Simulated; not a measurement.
# The cost of calculations on Zn8Al16BiO31

The system is a supercell of composition Zn8Al16BiO31 with a charge of −1 per cell. A relaxation of the atoms at the HSE06 level (56 atoms, 1×1×1 shifted k mesh) needed 15 s, on one NVIDIA GB200 GPU and 8 threads of an Arm Neoverse V2. Every run below took under a minute.

Starting cell: 56 atoms, edges of 8.091 Å, angles of 90°, 9.46 Å³ per atom. Relaxation of the atoms, run with an electronic-structure code. Further output: populations and analysis of states. Settings: plane waves to 420 eV with PAW; a 1×1×1 shifted k mesh; no spin polarisation; symmetry off. HSE06 took 15 s on one NVIDIA GB200 GPU and 8 threads of an Arm Neoverse V2. Result: gap 3.20 eV.

Starting cell: 56 atoms, edges of 8.091 Å, angles of 90°, 9.46 Å³ per atom. Its atoms' positions may differ from those above. Relaxation of the atoms, run with an electronic-structure code. Further output: populations. Settings: plane waves to 420 eV with PAW; a 1×1×1 shifted k mesh; no spin polarisation; symmetry off. PBEsol took 6.6 s on one NVIDIA GB200 GPU and 8 threads of an Arm Neoverse V2. Result: gap 1.90 eV.

The HSE06 run was launched with `dft run in.yaml --threads 8 --pin off --max-ram 118750MiB --runs-dir r --events-out ev --progress --plain --backend cuda --devices 0, --max-vram 170GiB`.

Each time is the wall time of a single run on a host shared with other jobs, which makes it rough. Other jobs may have used the GPU too. The program was a development build of December 2026, and later builds may differ in speed. Gaps lie between the cell's highest filled and lowest empty level on the k mesh. The 1×1×1 mesh is coarse, and a denser one would cost more. Results belong to these settings; their convergence is not shown here.
